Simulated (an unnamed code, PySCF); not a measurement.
# The cost of calculations on C4H3ClNP

C4H3ClNP (SMILES Clc1cpccn1) has 10 atoms, and is taken here as neutral and with spin multiplicity 1. A run at the CCSD(T)/def2-SVP level (121 basis functions) took 23 s in the unnamed code, on 2 threads of an Intel Xeon at 2.7 GHz.

Neighbour distances include: C–Cl 1.74 Å, C–P 1.73 Å, C–N 1.31 to 1.33 Å, C–C 1.39 to 1.40 Å. Single points, run with the unnamed code. Each one ran with 2 threads of an Intel Xeon at 2.7 GHz.
- PBE0 (def2-SVPD, 175 functions; also forces): 11 s; energy −1009.60992 hartree, HOMO–LUMO gap 5.55 eV, dipole 2.28 D
- MP2 (def2-TZVPP, 281 functions; 15 frozen orbitals): 21 s; energy −1009.13040 hartree, correlation energy −1.15371 hartree
- CCSD(T) (def2-SVP, 121 functions; 15 frozen orbitals): 23 s; energy −1008.46959 hartree, correlation energy −1.00396 hartree

No ratio to PBE0/def2-SVPD is drawn for MP2/def2-TZVPP or CCSD(T)/def2-SVP, since the runs differ in settings.

Another geometry was used too. Neighbour distances include: C–Cl 1.73 Å, C–P 1.73 to 1.74 Å, C–N 1.31 to 1.32 Å, C–C 1.38 Å. NMR calculations, run with PySCF 2.14.0 (with in-house routines). Settings: density fitting. Each one ran with 1 thread of an AMD EPYC 7R43 (Zen 3).
- KT3 (pcSseg-1, 148 functions; continuum solvent, benzene): mean C shielding 39.0 ppm, mean H shielding 23.09 ppm, HOMO–LUMO gap 3.61 eV
- PBE0 (STO-3G, 46 functions; continuum solvent, dichloromethane): mean C shielding 108.4 ppm, mean H shielding 23.69 ppm, HOMO–LUMO gap 6.08 eV

Neighbour distances include: C–Cl 1.73 Å, C–P 1.73 to 1.74 Å, C–N 1.31 to 1.32 Å, C–C 1.38 Å. Single point, run with the unnamed code. Settings: def2-SVP (121 functions); no search from other starts. r²SCAN-D4 took 3.6 s on 2 threads of an Intel Xeon at 2.7 GHz. Result: energy −1009.94160 hartree.

The CCSD(T)/def2-SVP run was launched with `dft run input.yaml --threads 2 --pin off --max-ram 4350MiB --events-out events.jsonl --progress --plain --runs-dir runs`.

Times are wall-clock times, each measured once on a shared host, where other jobs can slow it. The times of the unnamed code are those of a development build of December 2026. Unless noted, its times include a search for a lower state from other starts. Results belong to these settings; their convergence is not shown here.
